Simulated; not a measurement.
NaCd47S48: results and run times by method

The system is a supercell of composition NaCd47S48. A run at the HSE06 level (96 atoms, 1×1×1 shifted k mesh) took 3.8 min, on one NVIDIA GB200 GPU and 8 threads of an Arm Neoverse V2.

Cell: 96 atoms, edges of 12.371, 14.284 and 13.421 Å, angles of 90°, 24.70 Å³ per atom. Single point with forces, populations and analysis of states, computed with an electronic-structure code. Settings: plane waves to 420 eV with PAW; a 1×1×1 shifted k mesh; spin-polarised; symmetry off. HSE06 took 3.8 min on one NVIDIA GB200 GPU and 8 threads of an Arm Neoverse V2. Result: largest force 0.103 eV/Å.

At one k point in this cell, the results of HSE06 may be off.

Starting cell: 96 atoms, edges of 12.371, 14.284 and 13.421 Å, angles of 90°, 24.70 Å³ per atom. Its atoms' positions may differ from those above. Relaxation of the atoms, computed with an electronic-structure code. Further output: populations. Settings: plane waves to 420 eV with PAW; a 1×1×1 shifted k mesh; spin-polarised; symmetry off. PBEsol took 12 s on one NVIDIA GB200 GPU and 8 threads of an Arm Neoverse V2. Result: no gap, net moment 0.14 μB.

The HSE06 run was launched with:
    dft run in.yaml --threads 8 --pin off --max-ram 118750MiB --runs-dir r --events-out ev --progress --plain --backend cuda --devices 0, --max-vram 170GiB

Each time is the wall time of a single run on a host shared with other jobs, which makes it rough. Other jobs may have used the GPU too. The program was a development build of December 2026, and later builds may differ in speed. With spin, its times can include a search for a lower state. The 1×1×1 mesh is coarse, and a denser one would cost more. Results belong to these settings; their convergence is not shown here.
